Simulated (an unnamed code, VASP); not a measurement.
# What r²SCAN cost for NaO4I

The system is a periodic cell of composition NaO4I. A relaxation of cell and atoms at the r²SCAN+rVV10 level (6 atoms, 6×8×4 k mesh) needed 69 s in the unnamed code, on 2 threads of an AMD EPYC 7R13 (Zen 3).

Starting cell: 6 atoms, edges of 5.105, 3.079 and 6.909 Å, angles of 90°, 132.3° and 90°, 13.40 Å³ per atom. Relaxation of cell and atoms, run with the unnamed code. Further output: fields on a grid. Settings: plane waves to 500 eV with PAW; a 6×8×4 k mesh; no spin polarisation. r²SCAN+rVV10 took 69 s on 2 threads of an AMD EPYC 7R13 (Zen 3). Result: relaxed volume 12.82 Å³/atom, gap 1.21 eV.

The cell is the same as at the start above. Single point with forces and stress, computed with VASP 6.6.1. Settings: plane waves to 600 eV with PAW (I, Na_pv, O); a 4×8×4 k mesh; no spin polarisation; PBEsol. Result: gap 0.53 eV, pressure −0.2 GPa, largest force 0.021 eV/Å.

The r²SCAN+rVV10 run was launched with `dft run input.yaml --threads 2 --pin off --max-ram 20275MiB --backend cpu --events-out ev --progress --plain --runs-dir out`.

Times are wall-clock times, each measured once on a host shared with other jobs, which makes it rough. The times of the unnamed code are those of a development build of December 2026. Gaps are read on the k mesh, which can miss the band edges. Results belong to these settings; their convergence is not shown here.
